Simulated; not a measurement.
# CuHO2 at 10 levels of theory: results, times and hardware

CuHO2 has 4 atoms, and is taken here with a charge of +1 and with spin multiplicity 2. A run at the CCSD(T)/def2-SVP level (64 basis functions) needed 2.6 min, on 1 thread of an AMD EPYC 7R13 (Zen 3). Every run below took under five minutes.

Neighbour distances: Cu–O 1.71 Å, Cu–H 1.43 Å. Single points, computed with an electronic-structure code. Settings: def2-SVP (64 functions); unrestricted. Hardware for each run: 1 thread of an AMD EPYC 7R13 (Zen 3).

| Method | Energy (hartree) | Correlation energy (hartree) | Wall time | Notes |
| --- | --- | --- | --- | --- |
| PBE | −1790.22273 | – | 64 s |  |
| B97M-V | −1790.21800 | – | 2.8 min |  |
| r²SCAN | −1790.53756 | – | 1.8 min |  |
| HF | −1788.35541 | – | 22 s |  |
| B3LYP | −1790.63933 | – | 36 s |  |
| PBE0 | −1790.18399 | – | 34 s |  |
| ωB97M-V | −1790.44227 | – | 62 s |  |
| B2PLYP | −1790.11650 | – | 67 s | 11 frozen orbitals |
| RPA@PBE | −1789.18068 | −1.04161 | 79 s | 11 frozen orbitals |
| CCSD(T) | −1788.94522 | −0.58981 | 2.6 min | 11 frozen orbitals |

No ratio to PBE is drawn for the higher levels, because of searches for a lower state. ⟨S²⟩ of the unrestricted determinant reaches 2.62, against 0.75 for a pure spin state. The T1 diagnostic reaches 0.093, so coupled cluster is less dependable here than usual.

The CCSD(T) run was launched with `dft run in.yaml --threads 1 --pin off --events-out ev --progress --plain --max-ram 4096MiB --backend cpu`.

Each time is the wall time of a single run on a host shared with other jobs, which makes it rough. The times of the program are those of a development build of December 2026. Unless noted, its times include a search for a lower state from other starts. The results hold for the settings shown, and need not be converged.
